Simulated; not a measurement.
# C2H2P2 at 2 levels of theory: results, times and hardware

C2H2P2 (SMILES C#C.[P][P]) has 6 atoms, and is taken here as neutral and with spin multiplicity 1. A run at the r²SCAN-D4/def2-SVP level (74 basis functions) took 1.3 s, on 1 thread of an Arm Neoverse V2.

Neighbour distances: P–P 1.92 Å, C–C 1.19 Å, C–H 1.05 Å. No bond of normal length joins C2H2 and P2, which come within 3.59 Å. Single points, computed with an electronic-structure code. Each one ran with 1 thread of an Arm Neoverse V2.
- r²SCAN-D4 (def2-SVP, 74 functions; no search from other starts): 1.3 s; energy −759.63980 hartree
- HF (STO-3G, 30 functions): 0.12 s; energy −749.60327 hartree

No ratio is drawn from the two times, since the runs differ in settings.

The r²SCAN-D4/def2-SVP run was launched with `dft run input.yaml --threads 1 --pin off --max-ram 2610MiB --events-out events.jsonl --progress --plain --runs-dir runs`.

Each time is the wall time of a single run on a host shared with other jobs, which makes it rough. The times of the program are those of a development build of December 2026. Unless noted, its times include a search for a lower state from other starts. Results belong to these settings; their convergence is not shown here.
